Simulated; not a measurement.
# Sr2Co3NiAs4: results and run times by method

The system is a crystal of composition Sr2Co3NiAs4. A run at the r²SCAN level (10 atoms, 6×6×4 k mesh) needed 6.4 min, on 4 threads of an Intel Xeon at 2.5 GHz (Skylake/Cascade Lake).

Cell: 10 atoms, space group Cm, edges of 3.983, 6.382 and 7.966 Å, angles of 108.2°, 90° and 108.2°, 18.17 Å³ per atom. Single points with forces, stress and populations, computed with an electronic-structure code. Settings: a 6×6×4 k mesh; spin-polarised. Each one ran with 4 threads of an Intel Xeon at 2.5 GHz (Skylake/Cascade Lake).

| Method | Basis | Gap (eV) | Pressure (GPa) | Largest force (eV/Å) | Net moment (μB) | Wall time |
| --- | --- | --- | --- | --- | --- | --- |
| PBE | PAW, 420 eV | none | 3.0 | 0.894 | 2.19 | 3.3 min |
| PBEsol | PAW, 420 eV | none | −1.8 | 0.540 | 2.01 | 2.5 min |
| r²SCAN | PAW, 500 eV | none | 1.2 | 0.630 | 3.22 | 6.4 min |

No ratio to PBE is drawn for r²SCAN, since the runs differ in settings. The forces show that the atoms are well away from equilibrium.

The r²SCAN run was launched with `dft run input.yaml --threads 4 --pin off --max-ram 10240MiB --backend cpu --events-out ev --progress --plain --runs-dir out`.

Times are wall-clock times, each measured once on a host shared with other jobs, which makes it rough. The program was a development build of December 2026, and later builds may differ in speed. Some runs may not have reached the lowest state. The results hold for the settings shown, and need not be converged.
